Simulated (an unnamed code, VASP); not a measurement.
# How long does r²SCAN take for ReF2?

The system is a crystal of composition ReF2. A run at the r²SCAN level (6 atoms, 4×4×6 k mesh) needed 5.9 min in VASP, with 1 MPI rank on an Intel Xeon Platinum 8259CL (Cascade Lake).

Starting cell: 6 atoms, space group P4_2/mnm, edges of 5.094, 5.094 and 3.436 Å, angles of 90°, 14.86 Å³ per atom. Relaxation of cell and atoms, computed with the unnamed code. Further output: populations. Settings: plane waves to 420 eV with PAW; a 4×4×6 k mesh; spin-polarised; PBE. Result: relaxed volume 13.24 Å³/atom, no gap, net moment 2.00 μB.

Another cell: 6 atoms, space group P4_2/mnm, edges of 4.650, 4.650 and 3.536 Å, angles of 90°, 12.74 Å³ per atom. Single point with forces and stress, run with VASP 6.6.1. Settings: plane waves to 520 eV with PAW (F, Re); a 4×4×6 k mesh; no spin polarisation. r²SCAN took 5.9 min with 1 MPI rank on an Intel Xeon Platinum 8259CL (Cascade Lake). Result: no gap, pressure 1.3 GPa.

The time of r²SCAN includes a first step with PBE, which took 80 s.

Each step of the r²SCAN run was launched with `mpirun -np 1 vasp_std > vasp.out`.

Times are wall-clock times, each measured once on a shared host, where other jobs can slow it. The unnamed code was a development build of December 2026. The results hold for the settings shown, and need not be converged.
